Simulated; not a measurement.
# The cost of calculations on CsPbBr3

The system is a crystal of composition CsPbBr3. A run at the HSE06 level (20 atoms, 2×4×2 k mesh) finished in 7.0 min, on one NVIDIA H100 GPU and 2 threads of an AMD EPYC 7R13 (Zen 3).

Cell: 20 atoms, space group Pnma, edges of 9.856, 4.610 and 16.944 Å, angles of 90°, 38.49 Å³ per atom. Single points with forces, stress and bands on a path, computed with an electronic-structure code. Settings: no spin polarisation. Hardware for each run: one NVIDIA H100 GPU and 2 threads of an AMD EPYC 7R13 (Zen 3).
- PBE (plane waves to 420 eV with PAW; 4×6×2 mesh): 35 s; gap 2.89 eV, pressure 0.7 GPa, largest force 0.079 eV/Å
- r²SCAN (plane waves to 500 eV with PAW; 4×6×2 mesh): 21 s; gap 3.29 eV, pressure 0.0 GPa, largest force 0.002 eV/Å
- HSE06 (plane waves to 420 eV with PAW; 2×4×2 mesh): 7.0 min; gap 3.79 eV, pressure 0.3 GPa, largest force 0.052 eV/Å
- PBE0 (plane waves to 420 eV with PAW; 2×4×2 mesh; also fields on a grid): 6.9 min; gap 4.47 eV, pressure 0.2 GPa, largest force 0.052 eV/Å

No ratio to PBE is drawn for r²SCAN, HSE06 or PBE0, since the runs differ in settings.

Starting cell: 20 atoms, space group Pnma, edges of 8.244, 11.735 and 8.198 Å, angles of 90°, 39.66 Å³ per atom. Relaxations of cell and atoms, run with an electronic-structure code. Settings: a 4×4×4 k mesh; no spin polarisation. Each one ran with 6 threads of an AMD EPYC 7R43 (Zen 3).
- PBE (plane waves to 420 eV with PAW (an earlier set)): 3.8 min; relaxed volume 41.94 Å³/atom, gap 2.12 eV
- r²SCAN (plane waves to 500 eV with PAW (an earlier set)): 7.3 min; relaxed volume 40.56 Å³/atom, gap 2.42 eV

No cost ratio is given, since the runs differ in settings.

The r²SCAN (relaxation) run was launched with `dft run input.yaml --threads 6 --pin off --max-ram 14336MiB --backend cpu --events-out ev --progress --plain --runs-dir out`.

Each time is the wall time of a single run on a shared host, where other jobs can slow it. Other jobs may have used the GPU too. The times of the program are those of a development build of December 2026. Gaps are read on the k mesh, which can miss the band edges. Results belong to these settings; their convergence is not shown here.
